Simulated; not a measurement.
# How long does HSE06 take for CuGa27P27?

The system is a supercell of composition CuGa27P27. A run at the HSE06 level (55 atoms, 1×1×1 shifted k mesh) needed 53 s, on one NVIDIA H100 GPU and 2 threads of an AMD EPYC 7R13 (Zen 3). Every run below took under a minute.

Cell: 55 atoms, edges of 11.565 Å, angles of 60°, 19.88 Å³ per atom. Single points with forces, computed with an electronic-structure code. Settings: spin-polarised; total moment held. Each run used one NVIDIA H100 GPU and 2 threads of an AMD EPYC 7R13 (Zen 3).

| Method | Basis | k mesh | Gap (eV) | Largest force (eV/Å) | Net moment (μB) | Wall time |
| --- | --- | --- | --- | --- | --- | --- |
| PBE | PAW (an earlier set), 420 eV | 2×2×2 shifted | none | 0.162 | 1.00 | 7.3 s |
| r²SCAN | PAW (an earlier set), 500 eV | 1×1×1 shifted | 0.26 | 0.097 | 1.00 | 8.1 s |
| HSE06 | PAW (an earlier set), 420 eV | 1×1×1 shifted | – | 0.056 | – | 53 s |

No ratio to PBE is drawn for r²SCAN or HSE06, since the runs differ in settings. At one k point in this cell, the results of HSE06 may be off.

Times are wall-clock times, each measured once on a host shared with other jobs, which makes it rough. Other jobs may have used the GPU too. The times of the program are those of a development build of December 2026. With spin, its times can include a search for a lower state. Gaps lie between the cell's highest filled and lowest empty level on the k mesh. Results belong to these settings; their convergence is not shown here.
